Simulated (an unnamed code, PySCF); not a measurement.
# What PBE and B3LYP cost for C3H10SSi

C3H10SSi (SMILES CSCC[SiH3]) has 15 atoms, and is taken here as neutral and with spin multiplicity 1. An NMR calculation at the B3LYP/pcSseg-1 level (149 basis functions) finished in 15 s in PySCF, on 1 thread of an Intel Xeon Platinum 8488C (Sapphire Rapids).

Neighbour distances include: C–S 1.80 to 1.82 Å, Si–C 1.89 Å, C–C 1.52 Å, Si–H 1.49 to 1.50 Å. NMR calculations, computed with PySCF 2.14.0 (with in-house routines). Settings: pcSseg-1 (149 functions); density fitting.

| Method | Mean C shielding (ppm) | Mean H shielding (ppm) | HOMO–LUMO gap (eV) | Wall time | Hardware |
| --- | --- | --- | --- | --- | --- |
| KT3 | 159.8 | 28.94 | 5.13 | 28 s | 1 thread, Intel Xeon Platinum 8488C (Sapphire Rapids) |
| PBE | 157.5 | 28.76 | 5.04 | 27 s | 1 thread, Intel Xeon Platinum 8488C (Sapphire Rapids) |
| B3LYP | 157.0 | 29.03 | 6.62 | 15 s | 1 thread, Intel Xeon Platinum 8488C (Sapphire Rapids) |
| PBE0 | 163.6 | 28.91 | 7.09 | 13 s | 1 thread, Arm Neoverse V1 |

At the same numerical settings on the same kind of machine, B3LYP took about 0.55 times as long as PBE. A ratio under one can come from fewer iterations or a quieter host. No ratio to PBE is drawn for PBE0, since the runs differ in hardware.

Another geometry was used too. Neighbour distances include: C–S 1.81 to 1.83 Å, Si–C 1.90 Å, C–C 1.51 Å, Si–H 1.46 Å. Single point, computed with the unnamed code. Settings: def2-SVP (128 functions); no search from other starts. r²SCAN-D4 result: energy −807.57550 hartree.

The r²SCAN-D4/def2-SVP run was launched with `dft run input.yaml --threads 2 --pin off --max-ram 4350MiB --events-out events.jsonl --progress --plain --runs-dir runs`.

Each time is the wall time of a single run on a shared host, where other jobs can slow it. The unnamed code was a development build of December 2026. Results belong to these settings; their convergence is not shown here.
